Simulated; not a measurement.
BGeNH3F: results and run times by method

BGeNH3F (SMILES [F][GeH]1[BH][NH]1) has 7 atoms, and is taken here as neutral and with spin multiplicity 1. A run at the CCSD(T)/def2-TZVPP level (183 basis functions) needed 22 s, on 2 threads of an Intel Xeon 6975P-C (Granite Rapids). Every run below took under a minute.

Neighbour distances include: Ge–F 1.75 Å, Ge–N 1.90 Å, B–Ge 2.01 Å, B–N 1.36 Å. Single points, run with an electronic-structure code. Hardware for each run: 2 threads of an Intel Xeon 6975P-C (Granite Rapids).

Method     Basis                       Energy (hartree)  Correlation energy (hartree)  HOMO–LUMO gap (eV)  Dipole (D)  Wall time  Notes
LDA        def2-TZVPP (183 functions)  −2253.83103       –                             4.51                –           0.70 s
revPBE-D4  def2-TZVPP (183 functions)  −2258.15449       –                             4.68                –           1.1 s
B97M-V     def2-TZVPP (183 functions)  −2257.93711       –                             5.16                –           4.6 s
r²SCAN-D4  def2-TZVPP (183 functions)  −2258.26374       –                             5.15                2.35        2.3 s      also forces
HSE06-D4   def2-TZVPP (183 functions)  −2257.89638       –                             5.93                –           1.7 s
LC-ωPBE    def2-TZVPP (183 functions)  −2257.96998       –                             11.45               –           1.5 s
PBE0-D4    def2-TZVPP (183 functions)  −2257.90456       –                             6.71                –           1.6 s
PBE-QIDH   def2-TZVPP (183 functions)  −2257.54817       –                             –                   –           3.0 s      12 frozen orbitals
MP2        def2-QZVPP (350 functions)  −2256.95241       −1.11526                      –                   –           10 s       12 frozen orbitals
RPA@PBE    def2-TZVPP (183 functions)  −2256.97845       −1.25556                      –                   –           2.7 s      12 frozen orbitals
CCSD(T)    def2-TZVPP (183 functions)  −2256.63724       −0.85086                      –                   –           22 s       12 frozen orbitals

At the same numerical settings on the same kind of machine, PBE-QIDH/def2-TZVPP took about 2.6 times as long as revPBE-D4/def2-TZVPP, RPA@PBE/def2-TZVPP about 2.3 times and CCSD(T)/def2-TZVPP about 19 times. No ratio to revPBE-D4/def2-TZVPP is drawn for r²SCAN-D4/def2-TZVPP or MP2/def2-QZVPP, since the runs differ in settings.

The CCSD(T)/def2-TZVPP run was launched with:
    dft run in.yaml --threads 2 --pin off --events-out ev --progress --plain --max-ram 4352MiB

Each time is the wall time of a single run on a host shared with other jobs, which makes it rough. The program was a development build of December 2026, and later builds may differ in speed. Unless noted, its times include a search for a lower state from other starts. Results belong to these settings; their convergence is not shown here.
